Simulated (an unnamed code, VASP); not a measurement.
# Timings for LuP: PBE, HSE06 and more

The system is a slab of composition LuP. A run at the HSE06 level (2 atoms, 6×6×1 k mesh) needed 23 s in the unnamed code, on one NVIDIA H100 GPU and 2 threads of an AMD EPYC 7R13 (Zen 3).

Cell: 2 atoms, edges of 4.458, 4.458 and 24.600 Å, angles of 90°, 90° and 120°. Single points with forces, stress and bands on a path, computed with the unnamed code. Settings: a 6×6×1 k mesh; no spin polarisation.

| Method | Basis | Gap (eV) | Wall time | Hardware | Notes |
| --- | --- | --- | --- | --- | --- |
| PBE | PAW, 420 eV | 1.76 | 5.5 s | 2 threads, AMD EPYC 7R13 (Zen 3) |  |
| r²SCAN | PAW, 500 eV | 2.20 | 9.6 s | 2 threads, AMD EPYC 7R13 (Zen 3) | also fields on a grid |
| HSE06 | PAW, 420 eV | 2.65 | 23 s | 1 × NVIDIA H100 + 2 threads, AMD EPYC 7R13 (Zen 3) | also fields on a grid |
| PBE0 | PAW, 420 eV | 3.36 | 25 s | 1 × NVIDIA H100 + 2 threads, AMD EPYC 7R13 (Zen 3) |  |

No ratio to PBE is drawn for r²SCAN, HSE06 or PBE0, since the runs differ in hardware or settings. The gap is 0.89 eV wider with HSE06 than with PBE.

Another structure of this composition, at the start: 2 atoms, edges of 4.475, 4.475 and 24.600 Å, angles of 90°, 90° and 120°. Relaxations of the atoms and part of the cell, run with the unnamed code. Settings: a 6×6×1 k mesh; no spin polarisation. Each one ran with one NVIDIA H100 GPU and 2 threads of an AMD EPYC 7R13 (Zen 3).

| Method | Basis | Gap (eV) | Wall time |
| --- | --- | --- | --- |
| LDA | PAW, 420 eV | 1.56 | 5.9 s |
| r²SCAN | PAW, 500 eV | 2.20 | 5.2 s |

No cost ratio is given, since the runs differ in settings.

Cell: 2 atoms, edges of 4.458, 4.458 and 24.600 Å, angles of 90°, 90° and 120°. Single points with forces and stress, run with VASP 6.6.1. Settings: a 6×6×1 k mesh; no spin polarisation. Hardware for each run: 1 MPI rank on an AMD EPYC (Zen 5).

| Method | Basis | Gap (eV) | Notes |
| --- | --- | --- | --- |
| PBE | PAW (Lu, P), 520 eV | 1.74 | also fields on a grid |
| r²SCAN | PAW (Lu, P), 580 eV | 2.19 |  |
| HSE06 | PAW (Lu, P), 520 eV | 2.63 |  |

The gap is 0.89 eV wider with HSE06 than with PBE.

The starting cell is the same as just above. Relaxation of the atoms and part of the cell, run with the unnamed code. Settings: plane waves to 420 eV with PAW; a 6×6×1 k mesh; no spin polarisation. HSE06 took 51 s on one NVIDIA H100 GPU and 2 threads of an AMD EPYC 7R13 (Zen 3). Result: gap 2.66 eV.

Each step of the HSE06 (VASP) run was launched with `mpirun -np 1 vasp_std > vasp.out`.

Each time is the wall time of a single run on a shared host, where other jobs can slow it. Other jobs may have used the GPU too. The unnamed code was a development build of December 2026, and later builds may differ in speed. Gaps lie between the cell's highest filled and lowest empty level on the k mesh. The results hold for the settings shown, and need not be converged.
